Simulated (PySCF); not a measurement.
# C5H10NO: results and run times by method

C5H10NO (SMILES CC1(C)NC1(C)[O-]) has 17 atoms, and is taken here with a charge of −1 and with spin multiplicity 1. A run at the ωB97X-D3(BJ)/ma-def2-SVP level (176 basis functions) finished in 20 s in PySCF, on 1 thread of an Arm Neoverse N1.

Neighbour distances include: C–O 1.29 Å, C–N 1.50 to 1.58 Å, C–C 1.52 to 1.54 Å, N–H 1.02 Å. Single points, run with PySCF 2.14.0 (with in-house routines). Settings: ma-def2-SVP (176 functions); density fitting. Hardware for each run: 1 thread of an Arm Neoverse N1.

| Method | Energy (hartree) | HOMO–LUMO gap (eV) | Wall time |
| --- | --- | --- | --- |
| HF | −324.18078 | 8.10 | 4.4 s |
| ωB97X-D3(BJ) | −326.43258 | 7.24 | 20 s |

On like hardware and at like settings, ωB97X-D3(BJ) took about 4.6 times as long as HF.

Each time is the wall time of a single run on a host shared with other jobs, which makes it rough. The results hold for the settings shown, and need not be converged.
